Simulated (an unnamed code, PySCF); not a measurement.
# Timings for C2H2Cl4: PBE, CCSD(T) and more

C2H2Cl4 (SMILES ClC(Cl)C(Cl)Cl) has 8 atoms, and is taken here as neutral and with spin multiplicity 3, which need not be its ground state. A run at the CCSD(T)/cc-pVDZ level (110 basis functions) finished in 3.9 min in the unnamed code, on 1 thread of an Intel Xeon 6975P-C (Granite Rapids).

Neighbour distances: C–Cl 1.77 Å, C–C 1.53 Å, C–H 1.09 Å. Single points, run with the unnamed code. Settings: cc-pVDZ (110 functions); unrestricted. Each run used 1 thread of an Intel Xeon 6975P-C (Granite Rapids).

| Method | Energy (hartree) | Correlation energy (hartree) | Wall time | Notes |
| --- | --- | --- | --- | --- |
| PBE | −1917.16292 | – | 48 s |  |
| SVWN5 | −1911.37826 | – | 25 s |  |
| r²SCAN | −1917.84082 | – | 3.2 min |  |
| HF | −1914.65086 | – | 50 s |  |
| B3LYP | −1918.04019 | – | 2.0 min |  |
| PBE0 | −1917.29650 | – | 65 s |  |
| ωB97M-V | −1917.85367 | – | 5.0 min |  |
| MP2 | −1915.45651 | −0.80565 | 44 s | 22 frozen orbitals |
| CCSD(T) | −1915.54319 | −0.89233 | 3.9 min | 22 frozen orbitals |

No ratio to PBE is drawn for the higher levels, because of different settings or searches for a lower state. MP2 gives 90 % of the correlation energy of CCSD(T).

Another geometry was used too. Neighbour distances: C–Cl 1.77 to 1.78 Å, C–C 1.52 Å, C–H 1.09 Å. Single points, computed with PySCF 2.14.0. Settings: cc-pVDZ (110 functions); unrestricted. Each one ran with 1 thread of an Intel Xeon 6975P-C (Granite Rapids).

| Method | Energy (hartree) |
| --- | --- |
| PBE | −1917.16714 |
| M06-L | −1917.98172 |
| PBE0 | −1917.28190 |

The CCSD(T) run was launched with `dft run molecule.yaml --threads 1 --pin off --max-ram 3480MiB --events-out events.jsonl --progress --plain --runs-dir runs`.

Each time is the wall time of a single run on a shared host, where other jobs can slow it. The times of the unnamed code are those of a development build of December 2026. Unless noted, its times include a search for a lower state from other starts. The results hold for the settings shown, and need not be converged.
